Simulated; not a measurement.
# C3H9BSi at 11 levels of theory: results, times and hardware

C3H9BSi (SMILES BC[SiH2]C=C) has 14 atoms, and is taken here as neutral and with spin multiplicity 1. A run at the CCSD(T)/def2-TZVPP level (292 basis functions) needed 4.1 min, on 4 threads of an Arm Neoverse V1. Every run below took under five minutes.

Neighbour distances include: Si–C 1.86 to 1.89 Å, C–C 1.33 Å, B–C 1.53 Å, Si–H 1.49 Å. Single points, computed with an electronic-structure code. Each run used 4 threads of an Arm Neoverse V1.

| Method | Basis | Energy (hartree) | Correlation energy (hartree) | HOMO–LUMO gap (eV) | Dipole (D) | Wall time | Notes |
| --- | --- | --- | --- | --- | --- | --- | --- |
| LDA | def2-TZVPP (292 functions) | −431.49439 | – | 4.53 | – | 1.7 s |  |
| BLYP-D4 | def2-TZVPP (292 functions) | −434.03510 | – | 4.67 | – | 2.9 s |  |
| B97M-V | def2-TZVPP (292 functions) | −434.04377 | – | 5.15 | – | 13 s |  |
| r²SCAN-D4 | def2-TZVPP (292 functions) | −433.98046 | – | 5.25 | 0.91 | 6.0 s | also forces |
| HSE06-D4 | def2-TZVPP (292 functions) | −433.77987 | – | 5.98 | – | 4.2 s |  |
| PBE0-D4 | def2-TZVPP (292 functions) | −433.79692 | – | 6.76 | – | 3.8 s |  |
| r²SCANh-D4 | def2-TZVPP (292 functions) | −433.97489 | – | 6.01 | – | 7.0 s |  |
| B2PLYP | def2-TZVPP (292 functions) | −433.83680 | – | – | – | 8.0 s | 9 frozen orbitals |
| MP2 | def2-QZVPP (568 functions) | −433.28602 | −0.77450 | – | – | 36 s | 9 frozen orbitals |
| RPA@PBE | def2-TZVPP (292 functions) | −433.73177 | −1.28982 | – | – | 7.5 s | 9 frozen orbitals |
| CCSD(T) | def2-TZVPP (292 functions) | −433.31785 | −0.82208 | – | – | 4.1 min | 9 frozen orbitals |

At the same numerical settings on the same kind of machine, B2PLYP/def2-TZVPP took about 4.7 times as long as LDA/def2-TZVPP, RPA@PBE/def2-TZVPP about 4.4 times and CCSD(T)/def2-TZVPP about 140 times. No ratio to LDA/def2-TZVPP is drawn for r²SCAN-D4/def2-TZVPP or MP2/def2-QZVPP, since the runs differ in settings.

The CCSD(T)/def2-TZVPP run was launched with `dft run in.yaml --threads 4 --pin off --events-out ev --progress --plain --max-ram 10444MiB`.

Times are wall-clock times, each measured once on a host shared with other jobs, which makes it rough. The program was a development build of December 2026, and later builds may differ in speed. Unless noted, its times include a search for a lower state from other starts. Results belong to these settings; their convergence is not shown here.
